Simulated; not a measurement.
# Timings for C4H7FO2S: HF and r²SCAN

C4H7FO2S (SMILES CC1COS(=O)C1F) has 15 atoms, and is taken here as neutral and with spin multiplicity 1. A run at the r²SCAN-D4/def2-SVP level (151 basis functions) needed 2.5 s, on 4 threads of an Arm Neoverse V1.

Neighbour distances include: S–O 1.44 to 1.66 Å, C–S 1.92 Å, C–F 1.36 Å, C–O 1.41 Å. Single points, computed with an electronic-structure code. Each one ran with 4 threads of an Arm Neoverse V1.
- r²SCAN-D4 (def2-SVP, 151 functions; no search from other starts): 2.5 s; energy −804.39046 hartree
- HF (STO-3G, 51 functions): 0.26 s; energy −792.42613 hartree

No ratio is drawn from the two times, since the runs differ in settings.

The r²SCAN-D4/def2-SVP run was launched with `dft run input.yaml --threads 4 --pin off --max-ram 7830MiB --events-out events.jsonl --progress --plain --runs-dir runs`.

Each time is the wall time of a single run on a shared host, where other jobs can slow it. The times of the program are those of a development build of December 2026. Unless noted, its times include a search for a lower state from other starts. Results belong to these settings; their convergence is not shown here.
